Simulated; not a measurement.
# Ga48GeO71 at 2 levels of theory: results, times and hardware

The system is a supercell of composition Ga48GeO71. A run at the HSE06 level (120 atoms, 1×1×1 shifted k mesh) finished in 54 s, on one NVIDIA GB200 GPU and 8 threads of an Arm Neoverse V2. Every run below took under a minute.

Cell: 120 atoms, edges of 12.277, 9.142 and 11.621 Å, angles of 90°, 103.7° and 90°, 10.56 Å³ per atom. Single point with forces, populations and analysis of states, run with an electronic-structure code. Settings: plane waves to 420 eV with PAW; a 1×1×1 shifted k mesh; no spin polarisation; symmetry off. HSE06 took 54 s on one NVIDIA GB200 GPU and 8 threads of an Arm Neoverse V2. Result: gap 2.73 eV, largest force 0.239 eV/Å.

Starting cell: 120 atoms, edges of 12.277, 9.142 and 11.621 Å, angles of 90°, 103.7° and 90°, 10.56 Å³ per atom. Its atoms' positions may differ from those above. Relaxation of the atoms, run with an electronic-structure code. Further output: populations. Settings: plane waves to 420 eV with PAW; a 1×1×1 shifted k mesh; no spin polarisation; symmetry off. PBEsol took 13 s on one NVIDIA GB200 GPU and 8 threads of an Arm Neoverse V2. Result: gap 1.47 eV.

The HSE06 run was launched with `dft run in.yaml --threads 8 --pin off --max-ram 118750MiB --runs-dir r --events-out ev --progress --plain --backend cuda --devices 0, --max-vram 170GiB`.

Times are wall-clock times, each measured once on a shared host, where other jobs can slow it. Other jobs may have used the GPU too. The times of the program are those of a development build of December 2026. Gaps lie between the cell's highest filled and lowest empty level on the k mesh. The results hold for the settings shown, and need not be converged.
